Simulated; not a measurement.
# The cost of calculations on Al2H

Al2H has 3 atoms, and is taken here with a charge of −1 and with spin multiplicity 5, which need not be its ground state. A run at the CCSD(T)/def2-TZVPPD level (113 basis functions) needed 1.8 s, on 4 threads of an Arm Neoverse V2, building on an earlier run. Every run below took under ten seconds.

Neighbour distances: Al–Al 2.53 Å, Al–H 1.65 Å. Single points, run with an electronic-structure code. Settings: unrestricted. Hardware for each run: 4 threads of an Arm Neoverse V2.

| Method | Basis | Energy (hartree) | Correlation energy (hartree) | Wall time | Notes |
| --- | --- | --- | --- | --- | --- |
| LDA | def2-TZVPD (95 functions) | −483.26825 | – | 0.40 s | no search from other starts; started from an earlier run |
| PBE-D4 | def2-TZVPD (95 functions) | −485.11466 | – | 0.75 s | no search from other starts; started from an earlier run |
| B97M-V | def2-TZVPD (95 functions) | −485.26009 | – | 2.5 s | no search from other starts; started from an earlier run |
| r²SCAN-D4 | def2-TZVPD (95 functions) | −485.33179 | – | 1.8 s | no search from other starts; started from an earlier run |
| HF | STO-3G (19 functions) | −478.02444 | – | 0.05 s | no search from other starts |
| BHLYP-D4 | def2-TZVPD (95 functions) | −485.37238 | – | 0.95 s | no search from other starts; started from an earlier run |
| CAM-B3LYP-D4 | def2-TZVPD (95 functions) | −485.37329 | – | 1.1 s | no search from other starts; started from an earlier run |
| PBE0-D4 | def2-TZVPD (95 functions) | −485.15741 | – | 1.4 s | started from an earlier run |
| MP2 | def2-TZVPD (95 functions) | −484.46120 | −0.10622 | 0.45 s | 10 frozen orbitals; no search from other starts; started from an earlier run |
| RPA@PBE | def2-TZVPD (95 functions) | −484.59132 | −0.26443 | 0.90 s | 10 frozen orbitals; no search from other starts; started from an earlier run |
| CCSD(T) | def2-TZVPPD (113 functions) | −484.50028 | −0.14504 | 1.8 s | 10 frozen orbitals; no search from other starts; started from an earlier run |

No ratio to PBE-D4/def2-TZVPD is drawn for the higher levels, because of different settings or a start from an earlier run. The highest filled level lies above zero in at least one run, where the extra charge is then held only by the finite basis.

The CCSD(T)/def2-TZVPPD run was launched with `dft run in.yaml --threads 4 --pin off --events-out ev --progress --plain --max-ram 3916MiB`.

Each time is the wall time of a single run on a host shared with other jobs, which makes it rough. The times of the program are those of a development build of December 2026. Unless noted, its times include a search for a lower state from other starts. The results hold for the settings shown, and need not be converged.
